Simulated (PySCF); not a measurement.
# C4H4Yb: results and run times by method

C4H4Yb has 9 atoms, and is taken here with a charge of +1 and with spin multiplicity 1. A run at the ωB97X level (109 basis functions) finished in 8.4 s in PySCF, on 2 threads of an AMD EPYC 7B13 (Zen 3), building on an earlier run. Every run below took under a minute.

Neighbour distances: Yb–C 2.33 Å, C–C 1.45 Å, C–H 1.09 Å. Single points with forces, run with PySCF 2.14.0. Settings: Yb lcecp-1-SVP with ECP59, C def2-SVP, H def2-SVP (109 functions); density fitting; 13 f electrons in the core, outside the multiplicity; started from an earlier run. Each run used 2 threads of an AMD EPYC 7B13 (Zen 3).

| Method | Energy (hartree) | HOMO–LUMO gap (eV) | Wall time |
| --- | --- | --- | --- |
| BLYP | −193.67347 | 0.95 | 7.8 s |
| BP86 | −193.83727 | 1.40 | 7.8 s |
| TPSS | −193.82467 | 1.39 | 11 s |
| ωB97X | −193.73396 | 6.90 | 8.4 s |

No ratio to BLYP is drawn for TPSS or ωB97X, because of a start from an earlier run.

The ωB97X run was launched with `OMP_NUM_THREADS=2 python run.py`.

Times are wall-clock times, each measured once on a host shared with other jobs, which makes it rough. The results hold for the settings shown, and need not be converged.
